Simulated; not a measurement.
# The cost of calculations on CH8BNO

CH8BNO (SMILES C[BH-]([NH3+])O) has 12 atoms, and is taken here as neutral and with spin multiplicity 1. A run at the CCSD(T)/def2-SVP level (96 basis functions) finished in 6.0 s, on 2 threads of an Arm Neoverse V1.

Neighbour distances include: B–O 1.43 Å, B–N 1.72 Å, B–C 1.61 Å, O–H 0.96 Å. Single points, run with an electronic-structure code. Hardware for each run: 2 threads of an Arm Neoverse V1.
- PBE0 (def2-TZVPD, 223 functions; also forces): 6.0 s; energy −197.65564 hartree, HOMO–LUMO gap 6.73 eV, dipole 4.55 D
- MP2 (def2-TZVPP, 236 functions; 4 frozen orbitals): 4.2 s; energy −197.43601 hartree, correlation energy −0.77583 hartree
- CCSD(T) (def2-SVP, 96 functions; 4 frozen orbitals): 6.0 s; energy −197.11488 hartree, correlation energy −0.68471 hartree

No ratio to PBE0/def2-TZVPD is drawn for MP2/def2-TZVPP or CCSD(T)/def2-SVP, since the runs differ in settings.

Another geometry was used too. Neighbour distances include: B–O 1.41 Å, B–N 1.80 Å, B–C 1.62 Å, O–H 0.96 Å. Single point, run with an electronic-structure code. Settings: def2-SVP (96 functions); no search from other starts. r²SCAN-D4 took 1.4 s on 2 threads of an Arm Neoverse V1. Result: energy −197.53974 hartree.

The CCSD(T)/def2-SVP run was launched with `dft run input.yaml --threads 2 --pin off --max-ram 4350MiB --events-out events.jsonl --progress --plain --runs-dir runs`.

Times are wall-clock times, each measured once on a host shared with other jobs, which makes it rough. The program was a development build of December 2026, and later builds may differ in speed. Unless noted, its times include a search for a lower state from other starts. The results hold for the settings shown, and need not be converged.
